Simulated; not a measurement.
C2H6ClFSi: results and run times by method

C2H6ClFSi (SMILES FCC([SiH3])Cl) has 11 atoms, and is taken here as neutral and with spin multiplicity 1. A run at the CCSD(T)/def2-TZVPP level (261 basis functions) finished in 2.5 min, on 4 threads of an Arm Neoverse V2. Every run below took under five minutes.

Neighbour distances include: C–Cl 1.79 Å, Si–C 1.90 Å, C–F 1.38 Å, C–C 1.50 Å. Single points, run with an electronic-structure code. Each run used 4 threads of an Arm Neoverse V2.

Method     Basis                       Energy (hartree)  Correlation energy (hartree)  HOMO–LUMO gap (eV)  Dipole (D)  Wall time  Notes
PBE-D4     def2-TZVPP (261 functions)  −928.90512        –                             6.02                2.25        2.2 s      also forces
r²SCAN-D4  def2-TZVPP (261 functions)  −929.29694        –                             6.60                2.38        4.4 s      also forces
B3LYP-D4   def2-TZVPP (261 functions)  −929.49954        –                             7.89                2.38        4.3 s      also forces
PBE0-D4    def2-TZVPP (261 functions)  −928.98380        –                             8.36                –           2.8 s
ωB97X-V    def2-TZVPP (261 functions)  −929.27698        –                             12.85               –           7.0 s
B2PLYP     def2-TZVPP (261 functions)  −929.06263        –                             –                   –           4.7 s      13 frozen orbitals
MP2        def2-QZVPP (491 functions)  −928.19946        −0.98368                      –                   –           20 s       13 frozen orbitals
CCSD(T)    def2-TZVPP (261 functions)  −928.18503        −0.99896                      –                   –           2.5 min    13 frozen orbitals

On like hardware and at like settings, r²SCAN-D4/def2-TZVPP took about 2.0 times as long as PBE-D4/def2-TZVPP, and B3LYP-D4/def2-TZVPP about 1.9 times. No ratio to PBE-D4/def2-TZVPP is drawn for the other higher levels, since the runs differ in settings.

The CCSD(T)/def2-TZVPP run was launched with:
    dft run in.yaml --threads 4 --pin off --events-out ev --progress --plain --max-ram 10444MiB

Times are wall-clock times, each measured once on a host shared with other jobs, which makes it rough. The times of the program are those of a development build of December 2026. Unless noted, its times include a search for a lower state from other starts. The results hold for the settings shown, and need not be converged.
